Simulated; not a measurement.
# Si27C27F at 3 levels of theory: results, times and hardware

The system is a supercell of composition Si27C27F with a charge of −1 per cell. A run at the HSE06 level (55 atoms, 1×1×1 shifted k mesh) needed 8.7 s, on one NVIDIA H100 GPU and 2 threads of an AMD EPYC 7R13 (Zen 3), building on an earlier run.

Cell: 55 atoms, edges of 9.291 Å, angles of 60°, 10.31 Å³ per atom. Single points with forces, computed with an electronic-structure code. Settings: no spin polarisation. Each one ran with one NVIDIA H100 GPU and 2 threads of an AMD EPYC 7R13 (Zen 3).

| Method | Basis | k mesh | Gap (eV) | Largest force (eV/Å) | Wall time | Notes |
| --- | --- | --- | --- | --- | --- | --- |
| PBE | PAW (an earlier set), 420 eV | 2×2×2 shifted | 2.00 | 0.021 | 3.2 s | started from an earlier run; also populations and analysis of states |
| r²SCAN | PAW (an earlier set), 500 eV | 2×2×2 shifted | 2.37 | 0.238 | 2.5 s |  |
| HSE06 | PAW (an earlier set), 420 eV | 1×1×1 shifted | 3.53 | 0.337 | 8.7 s | started from an earlier run; also populations and analysis of states |

No ratio to PBE is drawn for r²SCAN or HSE06, since the runs differ in settings.

Times are wall-clock times, each measured once on a host shared with other jobs, which makes it rough. Other jobs may have used the GPU too. The program was a development build of December 2026, and later builds may differ in speed. Gaps lie between the cell's highest filled and lowest empty level on the k mesh. The 1×1×1 mesh is coarse, and a denser one would cost more. Results belong to these settings; their convergence is not shown here.
